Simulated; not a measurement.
# VB31N32: results and run times by method

The system is a supercell of composition VB31N32 with a charge of +2 per cell. A run at the HSE06 level (64 atoms, 1×1×1 shifted k mesh) finished in 51 s, on 7 threads of an Arm Neoverse V2. Every run below took under a minute.

Starting cell: 64 atoms, edges of 7.212 Å, angles of 90°, 5.86 Å³ per atom. Relaxation of the atoms, computed with an electronic-structure code. Further output: populations. Settings: plane waves to 420 eV with PAW; a 1×1×1 shifted k mesh; no spin polarisation; symmetry off. PBEsol took 18 s on 7 threads of an Arm Neoverse V2. Result: gap 1.58 eV.

Cell: 64 atoms, edges of 7.212 Å, angles of 90°, 5.86 Å³ per atom. Its atoms' positions may differ from those above. Single point with forces, populations and analysis of states, computed with an electronic-structure code. Settings: plane waves to 420 eV with PAW; a 1×1×1 shifted k mesh; no spin polarisation; symmetry off. HSE06 took 51 s on 7 threads of an Arm Neoverse V2. Result: gap 3.04 eV, largest force 0.513 eV/Å.

The forces show that the atoms are well away from equilibrium.

The HSE06 run was launched with `dft run in.yaml --threads 7 --pin off --max-ram 13300MiB --runs-dir r --events-out ev --progress --plain`.

Each time is the wall time of a single run on a shared host, where other jobs can slow it. The times of the program are those of a development build of December 2026. Gaps lie between the cell's highest filled and lowest empty level on the k mesh. The 1×1×1 mesh is coarse, and a denser one would cost more. Results belong to these settings; their convergence is not shown here.
